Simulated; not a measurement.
# What PBE and HSE06 cost for Ge12N15

The system is a supercell of composition Ge12N15 with a charge of +2 per cell. A run at the HSE06 level (27 atoms, 1×1×1 shifted k mesh) finished in 37 s, on 8 threads of an Intel Xeon Platinum 8375C (Ice Lake), building on an earlier run. Every run below took under a minute.

Cell: 27 atoms, edges of 8.131, 8.131 and 6.229 Å, angles of 90°, 90° and 120°, 13.21 Å³ per atom. Single points with forces, computed with an electronic-structure code. Settings: a 1×1×1 shifted k mesh; spin-polarised; total moment held. Hardware for each run: 8 threads of an Intel Xeon Platinum 8375C (Ice Lake).
- LDA (plane waves to 420 eV with PAW (an earlier set)): 3.3 s; gap 0.21 eV, largest force 0.476 eV/Å, net moment 1.00 μB
- PBE (plane waves to 550 eV with PAW (an earlier set)): 4.7 s; gap 0.28 eV, largest force 0.023 eV/Å, net moment 1.00 μB
- HSE06 (plane waves to 420 eV with PAW (an earlier set); started from an earlier run; also populations, field gradients and analysis of states): 37 s; gap 1.13 eV, largest force 1.198 eV/Å, net moment 1.00 μB

No ratio to PBE is drawn for HSE06, since the runs differ in settings. From LDA to HSE06 the gap goes from 0.21 to 1.13 eV. At one k point in this cell, the results of HSE06 may be off.

The HSE06 run was launched with `dft run input.yaml --threads 8 --pin off --max-ram 18841MiB --backend cpu --events-out ev --progress --plain --runs-dir out`.

Times are wall-clock times, each measured once on a host shared with other jobs, which makes it rough. The times of the program are those of a development build of December 2026. With spin, its times can include a search for a lower state. Gaps lie between the cell's highest filled and lowest empty level on the k mesh. The 1×1×1 mesh is coarse, and a denser one would cost more. Results belong to these settings; their convergence is not shown here.
